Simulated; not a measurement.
# Timings for Pb8Te9: PBE, PBE0 and more

Pb8Te9 has 17 atoms, and is taken here with a charge of −1 and with spin multiplicity 2. A run at the PBE0-D4/def2-SVP level (442 basis functions) took 10 s, on one NVIDIA H100 GPU and 2 threads of an AMD EPYC 7R13 (Zen 3), building on an earlier run. Every run below took under a minute.

Neighbour distances: Pb–Te 2.96 to 3.54 Å. Single points, computed with an electronic-structure code. Settings: def2-SVP (442 functions); unrestricted; no search from other starts; density fitting; core potential; started from an earlier run. Hardware for each run: one NVIDIA H100 GPU and 2 threads of an AMD EPYC 7R13 (Zen 3).

| Method | Energy (hartree) | Wall time | Notes |
| --- | --- | --- | --- |
| PBE-D4 | −3956.47993 | 9.5 s | also forces |
| r²SCAN-D4 | −3957.87247 | 9.0 s |  |
| PBE0-D4 | −3956.36239 | 10 s |  |
| ωB97X-V | −3955.70452 | 25 s |  |

No ratio to PBE-D4 is drawn for r²SCAN-D4, PBE0-D4 or ωB97X-V, since the runs differ in settings.

The PBE0-D4 run was launched with `dft run in.yaml --threads 2 --pin off --events-out ev --progress --plain --max-ram 32768MiB --backend cuda --devices 0, --max-vram 18GiB`.

Each time is the wall time of a single run on a host shared with other jobs, which makes it rough. Other jobs may have used the GPU too. The times of the program are those of a development build of December 2026. Results belong to these settings; their convergence is not shown here.
